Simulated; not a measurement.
# What PBE and r²SCAN cost for LuGaO3

The system is a crystal of composition LuGaO3. A run at the r²SCAN level (20 atoms, 4×3×5 k mesh) finished in 84 s, on 1 thread of an Intel Xeon Platinum 8488C (Sapphire Rapids). Every run below took under five minutes.

Cell: 20 atoms, space group Pnma, edges of 5.538, 7.584 and 5.208 Å, angles of 90°, 10.94 Å³ per atom. Single points with forces, stress, populations and field gradients, run with an electronic-structure code. Settings: a 4×3×5 k mesh; no spin polarisation. Each one ran with 1 thread of an Intel Xeon Platinum 8488C (Sapphire Rapids).

| Method | Basis | Gap (eV) | Pressure (GPa) | Largest force (eV/Å) | Wall time | Notes |
| --- | --- | --- | --- | --- | --- | --- |
| PBE | PAW, 420 eV | 3.62 | 2.6 | 0.200 | 57 s | also fields on a grid |
| r²SCAN | PAW, 500 eV | 4.30 | −4.5 | 0.292 | 84 s |  |

No ratio is drawn from the two times, since the runs differ in settings.

The r²SCAN run was launched with `dft run input.yaml --threads 1 --pin off --max-ram 2560MiB --backend cpu --events-out ev --progress --plain --runs-dir out`.

Times are wall-clock times, each measured once on a host shared with other jobs, which makes it rough. The times of the program are those of a development build of December 2026. Gaps are read on the k mesh, which can miss the band edges. The results hold for the settings shown, and need not be converged.
